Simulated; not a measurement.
# The cost of calculations on Mg11HfO12

The system is a supercell of composition Mg11HfO12 with a charge of +2 per cell. A run at the HSE06 level (24 atoms, 1×1×1 shifted k mesh) took 9.5 s, on one NVIDIA H100 GPU and 4 threads of an AMD EPYC 7R13 (Zen 3). Every run below took under ten seconds.

Cell: 24 atoms, edges of 5.960, 5.960 and 8.940 Å, angles of 60°, 9.36 Å³ per atom. Single points with forces, populations and analysis of states, run with an electronic-structure code. Settings: a 1×1×1 shifted k mesh; no spin polarisation; symmetry off.
- r²SCAN (plane waves to 500 eV with PAW): 7.6 s on 4 threads of an AMD EPYC 7R13 (Zen 3); gap 5.90 eV, largest force 0.054 eV/Å
- HSE06 (plane waves to 420 eV with PAW): 9.5 s on one NVIDIA H100 GPU and 4 threads of an AMD EPYC 7R13 (Zen 3); gap 7.17 eV, largest force 0.072 eV/Å

No ratio is drawn from the two times, since the runs differ in hardware and settings. At one k point in this cell, the results of HSE06 may be off.

The HSE06 run was launched with `dft run in.yaml --threads 4 --pin off --max-ram 61750MiB --runs-dir r --events-out ev --progress --plain --backend cuda --devices 0, --max-vram 37GiB`.

Times are wall-clock times, each measured once on a shared host, where other jobs can slow it. Other jobs may have used the GPU too. The program was a development build of December 2026, and later builds may differ in speed. Gaps lie between the cell's highest filled and lowest empty level on the k mesh. The 1×1×1 mesh is coarse, and a denser one would cost more. Results belong to these settings; their convergence is not shown here.
